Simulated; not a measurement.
# What PBE and r²SCAN cost for RbMgCl3

The system is a crystal of composition RbMgCl3. A run at the r²SCAN level (20 atoms, 5×5×3 k mesh) needed 93 s, on 1 thread of an Arm Neoverse V1. Every run below took under five minutes.

Cell: 20 atoms, space group P6_3/mmc, edges of 7.095, 7.095 and 11.869 Å, angles of 90°, 90° and 120°, 25.88 Å³ per atom. Single points with forces and stress, run with an electronic-structure code. Settings: no spin polarisation.
- PBE (plane waves to 420 eV with PAW; 3×3×2 mesh): 18 s on 1 thread of an Arm Neoverse V2; gap 4.93 eV, pressure 1.2 GPa, largest force 0.046 eV/Å
- r²SCAN (plane waves to 500 eV with PAW; 5×5×3 mesh; also populations and field gradients): 93 s on 1 thread of an Arm Neoverse V1; gap 5.77 eV, pressure 0.0 GPa, largest force 0.012 eV/Å

No ratio is drawn from the two times, since the runs differ in hardware and settings.

The r²SCAN run was launched with `dft run input.yaml --threads 1 --pin off --max-ram 2560MiB --backend cpu --events-out ev --progress --plain --runs-dir out`.

Each time is the wall time of a single run on a host shared with other jobs, which makes it rough. The program was a development build of December 2026, and later builds may differ in speed. Gaps are read on the k mesh, which can miss the band edges. The results hold for the settings shown, and need not be converged.
